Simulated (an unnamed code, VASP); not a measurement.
MgYb: results and run times by method

The system is a crystal of composition MgYb.

Cell: 2 atoms, space group Pm-3m, edges of 3.872 Å, angles of 90°, 29.02 Å³ per atom. Single points with forces, stress, bands on a path, DOS, Bader charges and populations, computed with the unnamed code. Settings: a 14×14×14 k mesh; no spin polarisation. Hardware for each run: 1 thread of an Arm Neoverse N1.

Method  Basis        Gap (eV)  Pressure (GPa)  Wall time  Notes
PBE     PAW, 420 eV  none      0.0             43 s
r²SCAN  PAW, 500 eV  none      −0.3            1.7 min    also fields on a grid

No ratio is drawn from the two times, since the runs differ in settings.

Another cell: 2 atoms, space group Pm-3m, edges of 3.699 Å, angles of 90°, 25.30 Å³ per atom. Single point, computed with VASP 6.6.1. Settings: plane waves to 520 eV with PAW (Mg, Yb); a 3×3×3 k mesh; no spin polarisation; PBE0. Result: no gap, pressure 5.6 GPa.

Each step of the PBE0 run was launched with:
    mpirun -np 1 vasp_std > vasp.out

Times are wall-clock times, each measured once on a shared host, where other jobs can slow it. The times of the unnamed code are those of a development build of December 2026. The 3×3×3 mesh is coarse, and a denser one would cost more. Results belong to these settings; their convergence is not shown here.
